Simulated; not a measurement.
# The cost of calculations on C2F6

C2F6 has 8 atoms, and is taken here with a charge of +1 and with spin multiplicity 2. A run at the CCSD(T)/def2-SVP level (112 basis functions) finished in 74 s, on 1 thread of an Arm Neoverse V2. Every run below took under five minutes.

Neighbour distances: C–F 1.27 Å. No bond of normal length joins CF3 and CF3, which come within 2.07 Å. Single points, computed with an electronic-structure code. Settings: def2-SVP (112 functions); unrestricted. Each one ran with 1 thread of an Arm Neoverse V2.

| Method | Energy (hartree) | Correlation energy (hartree) | Wall time | Notes |
| --- | --- | --- | --- | --- |
| PBE | −673.69290 | – | 5.1 s |  |
| SVWN5 | −669.90205 | – | 2.1 s |  |
| r²SCAN | −674.03343 | – | 11 s |  |
| HF | −671.38410 | – | 2.0 s |  |
| B3LYP | −674.30450 | – | 6.0 s |  |
| PBE0-D4 | −673.67324 | – | 6.3 s |  |
| ωB97M-V | −674.14731 | – | 23 s |  |
| B2PLYP | −673.79394 | – | 8.4 s | 8 frozen orbitals |
| MP2 | −672.73439 | −1.35029 | 3.3 s | 8 frozen orbitals |
| RPA@PBE | −673.26452 | −1.97296 | 7.2 s | 8 frozen orbitals |
| CCSD(T) | −672.77858 | −1.39448 | 74 s | 8 frozen orbitals |

No ratio to PBE is drawn for the higher levels, because of different settings or searches for a lower state. MP2 gives 97 % of the correlation energy of CCSD(T).

The CCSD(T) run was launched with `dft run run.yaml --threads 1 --pin off --max-ram 3480MiB --events-out events.jsonl --progress --plain --runs-dir runs`.

Each time is the wall time of a single run on a host shared with other jobs, which makes it rough. The program was a development build of December 2026, and later builds may differ in speed. Unless noted, its times include a search for a lower state from other starts. Results belong to these settings; their convergence is not shown here.
